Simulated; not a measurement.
# C3H7AlF3N: results and run times by method

C3H7AlF3N has 15 atoms, and is taken here as neutral and with spin multiplicity 1. A run at the r²SCAN-D4/def2-SVP level (151 basis functions) took 9.7 s, on 2 threads of an AMD EPYC (Zen 3). Every run below took under ten seconds.

Neighbour distances include: Al–F 2.11 Å, Al–N 2.20 Å, Al–C 1.99 to 2.08 Å, C–F 1.33 to 1.39 Å. Single points, run with an electronic-structure code. Each one ran with 2 threads of an AMD EPYC (Zen 3).
- r²SCAN-D4 (def2-SVP, 151 functions; no search from other starts): 9.7 s; energy −714.53814 hartree, HOMO–LUMO gap 4.70 eV
- HF (STO-3G, 51 functions): 1.6 s; energy −703.16581 hartree

No ratio is drawn from the two times, since the runs differ in settings.

The r²SCAN-D4/def2-SVP run was launched with `dft run input.yaml --threads 2 --pin off --max-ram 5220MiB --events-out events.jsonl --progress --plain --runs-dir runs`.

Times are wall-clock times, each measured once on a host shared with other jobs, which makes it rough. The program was a development build of December 2026, and later builds may differ in speed. Unless noted, its times include a search for a lower state from other starts. The results hold for the settings shown, and need not be converged.
